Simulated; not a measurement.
How long does HSE06 take for Hf31HO64?

The system is a supercell of composition Hf31HO64 with a charge of −3 per cell. A run at the HSE06 level (96 atoms, 1×1×1 k mesh) needed 28 s, on one NVIDIA H100 GPU and 4 threads of an AMD EPYC 7R13 (Zen 3), building on an earlier run. Every run below took under a minute.

Cell: 96 atoms, edges of 10.323, 10.425 and 10.705 Å, angles of 90°, 99.7° and 90°, 11.83 Å³ per atom. Single points with forces, computed with an electronic-structure code. Settings: a 1×1×1 k mesh; no spin polarisation. Each run used one NVIDIA H100 GPU and 4 threads of an AMD EPYC 7R13 (Zen 3).

Method  Basis                         Gap (eV)  Largest force (eV/Å)  Wall time  Notes
PBE     PAW (an earlier set), 420 eV  3.99      0.034                 4.4 s      started from an earlier run
r²SCAN  PAW (an earlier set), 500 eV  4.47      0.412                 9.0 s
HSE06   PAW (an earlier set), 420 eV  5.57      0.532                 28 s       started from an earlier run; also populations and analysis of states

No ratio to PBE is drawn for r²SCAN or HSE06, since the runs differ in settings. From PBE to HSE06 the gap goes from 3.99 to 5.57 eV.

Each time is the wall time of a single run on a host shared with other jobs, which makes it rough. Other jobs may have used the GPU too. The program was a development build of December 2026, and later builds may differ in speed. Gaps lie between the cell's highest filled and lowest empty level on the k mesh. Results belong to these settings; their convergence is not shown here.
